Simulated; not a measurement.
# CH3BF2GeO at 12 levels of theory: results, times and hardware

CH3BF2GeO (SMILES FB(F)[CH]1[O][GeH2]1) has 9 atoms, and is taken here as neutral and with spin multiplicity 1. A run at the CCSD(T)/def2-TZVPP level (245 basis functions) took 2.3 min, on 4 threads of an Intel Xeon Platinum 8581C (Emerald Rapids). Every run below took under five minutes.

Neighbour distances include: Ge–O 1.81 Å, Ge–C 1.92 Å, B–F 1.32 Å, C–O 1.44 Å. Single points, computed with an electronic-structure code. Each run used 4 threads of an Intel Xeon Platinum 8581C (Emerald Rapids).

| Method | Basis | Energy (hartree) | Correlation energy (hartree) | HOMO–LUMO gap (eV) | Dipole (D) | Wall time | Notes |
| --- | --- | --- | --- | --- | --- | --- | --- |
| LDA | def2-TZVPP (245 functions) | −2411.31590 | – | 4.23 | – | 1.1 s |  |
| revPBE-D4 | def2-TZVPP (245 functions) | −2416.65425 | – | 4.31 | – | 1.5 s |  |
| B97M-V | def2-TZVPP (245 functions) | −2416.44161 | – | 4.74 | – | 6.5 s |  |
| r²SCAN-D4 | def2-TZVPP (245 functions) | −2416.74680 | – | 4.73 | 2.94 | 3.5 s | also forces |
| HF | cc-pVDZ (112 functions) | −2413.46083 | – | – | 3.58 | 0.95 s | also forces |
| HSE06-D4 | def2-TZVPP (245 functions) | −2416.28470 | – | 5.54 | – | 3.1 s |  |
| LC-ωPBE | def2-TZVPP (245 functions) | −2416.42941 | – | 11.02 | – | 2.0 s |  |
| PBE0-D4 | def2-TZVPP (245 functions) | −2416.29936 | – | 6.31 | – | 2.4 s |  |
| B2PLYP | def2-TZVPP (245 functions) | −2416.33036 | – | – | – | 4.4 s | 14 frozen orbitals |
| MP2 | def2-QZVPP (464 functions) | −2415.28249 | −1.58953 | – | – | 18 s | 14 frozen orbitals |
| RPA@PBE | def2-TZVPP (245 functions) | −2415.44445 | −1.89839 | – | – | 4.1 s | 14 frozen orbitals |
| CCSD(T) | def2-TZVPP (245 functions) | −2414.93529 | −1.29971 | – | – | 2.3 min | 14 frozen orbitals |

With matching settings and hardware, B2PLYP/def2-TZVPP took about 4.2 times as long as LDA/def2-TZVPP, RPA@PBE/def2-TZVPP about 3.9 times and CCSD(T)/def2-TZVPP about 130 times. No ratio to LDA/def2-TZVPP is drawn for r²SCAN-D4/def2-TZVPP or MP2/def2-QZVPP, since the runs differ in settings.

The CCSD(T)/def2-TZVPP run was launched with `dft run in.yaml --threads 4 --pin off --events-out ev --progress --plain --max-ram 10444MiB`.

Each time is the wall time of a single run on a shared host, where other jobs can slow it. The times of the program are those of a development build of December 2026. Unless noted, its times include a search for a lower state from other starts. Results belong to these settings; their convergence is not shown here.
